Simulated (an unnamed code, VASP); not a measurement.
The cost of calculations on NbTe2

The system is a crystal of composition NbTe2. A relaxation of cell and atoms at the HSE06 level (3 atoms, 6×6×2 k mesh) needed 1.8 min in the unnamed code, on one NVIDIA H100 GPU and 2 threads of an AMD EPYC 7R13 (Zen 3).

Starting cell: 3 atoms, space group P-3m1, edges of 3.720, 3.720 and 7.148 Å, angles of 90°, 90° and 120°, 28.56 Å³ per atom. Relaxations of cell and atoms, run with the unnamed code. Settings: no spin polarisation.

Method  Basis        k mesh  Relaxed volume (Å³/atom)  Gap (eV)  Wall time  Hardware                                            Notes
PBE     PAW, 420 eV  8×8×4   28.18                     none      54 s       2 threads, AMD EPYC (Zen 3)
r²SCAN  PAW, 500 eV  8×8×4   28.19                     none      26 s       2 threads, Intel Xeon 6975P-C (Granite Rapids)
HSE06   PAW, 420 eV  6×6×2   28.23                     none      1.8 min    1 × NVIDIA H100 + 2 threads, AMD EPYC 7R13 (Zen 3)
PBE0    PAW, 420 eV  6×6×2   28.29                     none      91 s       1 × NVIDIA H100 + 2 threads, AMD EPYC 7R13 (Zen 3)  also fields on a grid

No ratio to PBE is drawn for r²SCAN, HSE06 or PBE0, since the runs differ in hardware and settings.

The cell is the same as at the start above. Single points with forces and stress, run with VASP 6.6.1. Settings: no spin polarisation.

Method     Basis                    k mesh  Gap (eV)  Pressure (GPa)  Largest force (eV/Å)  Hardware
PBE        PAW (Nb_sv, Te), 520 eV  8×8×4   none      −0.4            0.099                 1 MPI rank, Intel Xeon Platinum 8488C (Sapphire Rapids)
r²SCAN-D4  PAW (Nb_sv, Te), 550 eV  5×5×3   none      −1.3            0.154                 1 MPI rank, Intel Xeon
PBE0       PAW (Nb_sv, Te), 400 eV  6×6×4   none      −3.1            0.355                 4 MPI ranks, Intel Xeon Platinum 8375C (Ice Lake)

Each step of the PBE0 (VASP) run was launched with:
    mpirun -np 4 vasp_std > vasp.out

Times are wall-clock times, each measured once on a host shared with other jobs, which makes it rough. Other jobs may have used the GPU too. The unnamed code was a development build of December 2026, and later builds may differ in speed. Results belong to these settings; their convergence is not shown here.
